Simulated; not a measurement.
# How long does CCSD(T) take for HBrF?

HBrF has 3 atoms, and is taken here with a charge of −1 and with spin multiplicity 1. A run at the CCSD(T)/def2-TZVPPD level (114 basis functions) took 3.8 s, on 2 threads of an Arm Neoverse V2. Every run below took under ten seconds.

Neighbour distances: Br–F 2.12 Å, Br–H 1.47 Å. Single points, run with an electronic-structure code. Settings: def2-TZVPPD (114 functions). Hardware for each run: 2 threads of an Arm Neoverse V2.

| Method | Energy (hartree) | Correlation energy (hartree) | HOMO–LUMO gap (eV) | Wall time | Notes |
| --- | --- | --- | --- | --- | --- |
| PBE-D4 | −2674.19622 | – | – | 0.65 s |  |
| r²SCAN-D4 | −2674.61281 | – | – | 1.6 s |  |
| B3LYP-D4 | −2674.70760 | – | – | 1.0 s |  |
| PBE0-D4 | −2674.27446 | – | 5.83 | 0.80 s |  |
| ωB97M-V | −2674.49300 | – | – | 3.3 s |  |
| CCSD(T) | −2673.06900 | −0.60849 | – | 3.8 s | 10 frozen orbitals |

On like hardware and at like settings, ωB97M-V took about 2.1 times as long as r²SCAN-D4, and CCSD(T) about 2.4 times. No ratio to r²SCAN-D4 is drawn for PBE0-D4, because of a very short run.

The CCSD(T) run was launched with `dft run in.yaml --threads 2 --pin off --events-out ev --progress --plain --max-ram 5222MiB`.

Each time is the wall time of a single run on a host shared with other jobs, which makes it rough. The times of the program are those of a development build of December 2026. Unless noted, its times include a search for a lower state from other starts. The results hold for the settings shown, and need not be converged.
